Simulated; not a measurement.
# GaAlBSiH3 at 2 levels of theory: results, times and hardware

GaAlBSiH3 has 7 atoms, and is taken here as neutral and with spin multiplicity 1. A run at the r²SCAN-D4/def2-SVP level (97 basis functions) needed 2.9 s, on 1 thread of an Arm Neoverse V2. Every run below took under ten seconds.

Neighbour distances include: Ga–Si 2.61 Å, Ga–Al 2.71 Å, Al–Si 2.64 Å, B–Si 1.96 Å. Single points, computed with an electronic-structure code. Each run used 1 thread of an Arm Neoverse V2.

| Method | Basis | Energy (hartree) | Wall time | Notes |
| --- | --- | --- | --- | --- |
| r²SCAN-D4 | def2-SVP (97 functions) | −2482.81446 | 2.9 s | no search from other starts |
| HF | STO-3G (44 functions) | −2451.37170 | 1.6 s |  |

No ratio is drawn from the two times, since the runs differ in settings.

The r²SCAN-D4/def2-SVP run was launched with `dft run input.yaml --threads 1 --pin off --max-ram 2610MiB --events-out events.jsonl --progress --plain --runs-dir runs`.

Times are wall-clock times, each measured once on a shared host, where other jobs can slow it. The times of the program are those of a development build of December 2026. Unless noted, its times include a search for a lower state from other starts. The results hold for the settings shown, and need not be converged.
